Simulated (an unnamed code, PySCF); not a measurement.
# C4H6O at 14 levels of theory: results, times and hardware

C4H6O (SMILES CC=CC=O) has 11 atoms, and is taken here as neutral and with spin multiplicity 1. A run at the CCSD(T)/def2-SVP level (100 basis functions) took 55 s in the unnamed code, on 1 thread of an Arm Neoverse V1.

Neighbour distances: C–O 1.21 Å, C–C 1.33 to 1.48 Å, C–H 1.09 to 1.11 Å. Single points, run with the unnamed code. Settings: def2-SVP (100 functions). Hardware for each run: 1 thread of an Arm Neoverse V1.

| Method | Energy (hartree) | Correlation energy (hartree) | HOMO–LUMO gap (eV) | Wall time | Notes |
| --- | --- | --- | --- | --- | --- |
| BLYP | −230.96818 | – | 3.12 | 8.7 s |  |
| PBE | −230.77180 | – | 3.04 | 8.7 s |  |
| r²SCAN | −230.92264 | – | 3.54 | 15 s |  |
| HF | −229.63181 | – | 13.00 | 4.2 s |  |
| B3LYP | −231.06451 | – | 5.28 | 11 s |  |
| HSE06 | −230.77826 | – | 4.96 | 11 s |  |
| PBE0 | −230.79059 | – | 5.75 | 11 s |  |
| B2PLYP | −230.81570 | – | – | 15 s | 5 frozen orbitals |
| MP2 | −230.34646 | −0.71465 | – | 5.1 s | 5 frozen orbitals |
| RPA@PBE | −230.73525 | −1.14507 | – | 17 s | 5 frozen orbitals |
| CCSD(T) | −230.41695 | −0.78514 | – | 55 s | 5 frozen orbitals |

At the same numerical settings on the same kind of machine, B2PLYP took about 1.8 times as long as PBE, MP2 about 0.59 times and RPA@PBE about 2.0 times. A ratio under one can come from fewer iterations or a quieter host. No ratio to PBE is drawn for CCSD(T), since the runs differ in settings. MP2 gives 91 % of the correlation energy of CCSD(T).

Another geometry was used too. Neighbour distances: C–O 1.21 Å, C–C 1.33 to 1.49 Å, C–H 1.08 to 1.11 Å. Single points, computed with PySCF 2.14.0. Settings: def2-SVP (100 functions).

| Method | Energy (hartree) | Correlation energy (hartree) | HOMO–LUMO gap (eV) | Dipole (D) | Hardware | Notes |
| --- | --- | --- | --- | --- | --- | --- |
| PBE | −230.76801 | – | 2.95 | 3.69 | 1 thread, AMD EPYC 9R45 (Zen 5) |  |
| r²SCAN | −230.91895 | – | 3.44 | 3.91 | 1 thread, AMD EPYC 9R45 (Zen 5) |  |
| B3LYP | −231.06095 | – | 5.18 | 3.80 | 1 thread, AMD EPYC 9R45 (Zen 5) |  |
| B2PLYP | −230.81222 | – | – | – | 1 thread, Arm Neoverse V1 | 5 frozen orbitals |
| CCSD(T) | −230.41358 | −0.78512 | – | – | 1 thread, AMD EPYC 9R45 (Zen 5) | 5 frozen orbitals |

Neighbour distances at the start: C–O 1.22 Å, C–C 1.35 to 1.49 Å, C–H 1.10 to 1.14 Å. Geometry optimisations, run with the unnamed code.

| Method | Basis | Energy (hartree) | Dipole (D) | Wall time | Hardware |
| --- | --- | --- | --- | --- | --- |
| PBE-D4 | def2-SVP (100 functions) | −230.78071 | 3.83 | 5.6 s | 4 threads, Intel Xeon Platinum 8259CL (Cascade Lake) |
| r²SCAN-D4 | def2-TZVPP (239 functions) | −231.19210 | 4.22 | 26 s | 4 threads, Arm Neoverse V2 |
| B3LYP-D4 | def2-TZVPP (239 functions) | −231.34447 | 4.15 | 25 s | 4 threads, Arm Neoverse V2 |

No ratio to PBE-D4/def2-SVP is drawn for r²SCAN-D4/def2-TZVPP or B3LYP-D4/def2-TZVPP, since the runs differ in hardware and settings.

The CCSD(T)/def2-SVP (unnamed code) run was launched with `dft run job.yaml --threads 1 --pin off --max-ram 3480MiB --events-out events.jsonl --progress --plain --runs-dir runs`.

Each time is the wall time of a single run on a shared host, where other jobs can slow it. The unnamed code was a development build of December 2026, and later builds may differ in speed. Unless noted, its times include a search for a lower state from other starts. The results hold for the settings shown, and need not be converged.
